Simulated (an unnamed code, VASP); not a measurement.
# The cost of calculations on Ti5Si

The system is a crystal of composition Ti5Si. A run at the HSE06 level (6 atoms, 6×6×6 k mesh) needed 22 min in the unnamed code, on 2 threads of an Intel Xeon 6975P-C (Granite Rapids).

Cell: 6 atoms, space group R32, edges of 5.310 Å, angles of 56.8°, 16.33 Å³ per atom. Single points with forces and stress, run with the unnamed code. Settings: no spin polarisation.
- PBE (plane waves to 420 eV with PAW; 12×12×12 mesh; also fields on a grid): 89 s on 2 threads of an Intel Xeon at 2.5 GHz (Skylake/Cascade Lake); no gap, pressure 0.0 GPa, largest force 0.017 eV/Å
- r²SCAN (plane waves to 500 eV with PAW; 12×12×12 mesh; also bands on a path, DOS, Bader charges and populations): 3.0 min on 1 thread of an AMD EPYC 9R45 (Zen 5); no gap, pressure −1.3 GPa, largest force 0.033 eV/Å
- HSE06 (plane waves to 420 eV with PAW; 6×6×6 mesh; also bands on a path, DOS and populations): 22 min on 2 threads of an Intel Xeon 6975P-C (Granite Rapids); no gap, pressure −2.2 GPa, largest force 0.169 eV/Å

No ratio to PBE is drawn for r²SCAN or HSE06, since the runs differ in hardware and settings.

Starting cell: 6 atoms, space group R32, edges of 5.311 Å, angles of 56.7°, 16.32 Å³ per atom. Relaxations of cell and atoms, computed with VASP 6.6.1. Settings: plane waves to 600 eV with PAW (Si, Ti_sv); a 12×12×12 k mesh; no spin polarisation.
- PBE: relaxed volume 16.30 Å³/atom, no gap
- r²SCAN: relaxed volume 16.22 Å³/atom, no gap

The cell relaxes to 16.22 Å³ per atom with r²SCAN, against 16.30 with PBE.

The HSE06 run was launched with `dft run input.yaml --threads 2 --pin off --max-ram 5120MiB --backend cpu --events-out ev --progress --plain --runs-dir out`.

Times are wall-clock times, each measured once on a host shared with other jobs, which makes it rough. The times of the unnamed code are those of a development build of December 2026. Results belong to these settings; their convergence is not shown here.
